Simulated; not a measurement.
# The cost of calculations on Lu2Pb3

The system is a crystal of composition Lu2Pb3. A run at the r²SCAN level (5 atoms, 12×12×4 k mesh) needed 2.5 min, on 1 thread of an Arm Neoverse N1. Every run below took under five minutes.

Starting cell: 5 atoms, space group P-3m1, edges of 5.030, 5.030 and 6.100 Å, angles of 90°, 90° and 120°, 26.73 Å³ per atom. Relaxation of cell and atoms, run with an electronic-structure code. Settings: plane waves to 420 eV with PAW; a 4×4×3 k mesh; no spin polarisation. PBE took 70 s on 1 thread of an Arm Neoverse N1. Result: relaxed volume 30.99 Å³/atom, no gap.

Another cell: 5 atoms, space group P-3m1, edges of 4.652, 4.652 and 8.314 Å, angles of 90°, 90° and 120°, 31.16 Å³ per atom. Single point with forces and stress, run with an electronic-structure code. Settings: plane waves to 500 eV with PAW; a 12×12×4 k mesh; no spin polarisation. r²SCAN took 2.5 min on 1 thread of an Arm Neoverse N1. Result: no gap, pressure −1.4 GPa, largest force 0.181 eV/Å.

The r²SCAN run was launched with `dft run input.yaml --threads 1 --pin off --max-ram 2560MiB --backend cpu --events-out ev --progress --plain --runs-dir out`.

Each time is the wall time of a single run on a shared host, where other jobs can slow it. The times of the program are those of a development build of December 2026. Results belong to these settings; their convergence is not shown here.
